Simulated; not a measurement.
# Si16H16O40 at 3 levels of theory: results, times and hardware

The system is a slab of composition Si16H16O40. A run at the r²SCAN level (72 atoms, 2×2×1 k mesh) took 30 s, on 8 threads of an Intel Xeon 6975P-C (Granite Rapids). Every run below took under a minute.

Cell: 72 atoms, edges of 9.832, 9.832 and 27.513 Å, angles of 90°, 90° and 120°. Single points with forces, run with an electronic-structure code. Settings: a 2×2×1 k mesh; no spin polarisation. Each one ran with 8 threads of an Intel Xeon 6975P-C (Granite Rapids).

| Method | Basis | Gap (eV) | Largest force (eV/Å) | Wall time |
| --- | --- | --- | --- | --- |
| LDA | PAW, 420 eV | 5.51 | 0.740 | 12 s |
| PBE | PAW, 420 eV | 5.69 | 0.085 | 14 s |
| r²SCAN | PAW, 500 eV | 6.39 | 0.517 | 30 s |

No ratio to PBE is drawn for r²SCAN, since the runs differ in settings.

The r²SCAN run was launched with `dft run input.yaml --threads 8 --pin off --max-ram 16384MiB --backend cpu --events-out ev --progress --plain --runs-dir out`.

Times are wall-clock times, each measured once on a shared host, where other jobs can slow it. The times of the program are those of a development build of December 2026. Gaps lie between the cell's highest filled and lowest empty level on the k mesh. The results hold for the settings shown, and need not be converged.
